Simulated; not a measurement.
# W3N3: results and run times by method

W3N3 has 6 atoms, and is taken here as neutral and with spin multiplicity 2. A run at the PBE0-D4/def2-TZVP level (213 basis functions) finished in 19 s, on 4 threads of an Arm Neoverse V1, building on an earlier run. Every run below took under five minutes.

Neighbour distances: W–W 2.32 to 3.51 Å, W–N 1.89 to 2.19 Å, N–N 1.25 Å. Single points, computed with an electronic-structure code. Settings: def2-TZVP (213 functions); unrestricted; no search from other starts; core potential; started from an earlier run. Each run used 4 threads of an Arm Neoverse V1.
- PBE-D4 (also forces): 9.5 s; energy −365.47994 hartree, dipole 2.42 D
- r²SCAN-D4: 21 s; energy −365.51413 hartree
- CAM-B3LYP-D4: 37 s; energy −365.18061 hartree
- PBE0-D4: 19 s; energy −365.25067 hartree
- ωB97X-V: 1.9 min; energy −365.21132 hartree

No ratio to PBE-D4 is drawn for the higher levels, since the runs differ in settings. ⟨S²⟩ of the unrestricted determinant reaches 2.23, against 0.75 for a pure spin state.

The PBE0-D4 run was launched with `dft run in.yaml --threads 4 --pin off --events-out ev --progress --plain --max-ram 4787MiB`.

Each time is the wall time of a single run on a host shared with other jobs, which makes it rough. The program was a development build of December 2026, and later builds may differ in speed. The results hold for the settings shown, and need not be converged.
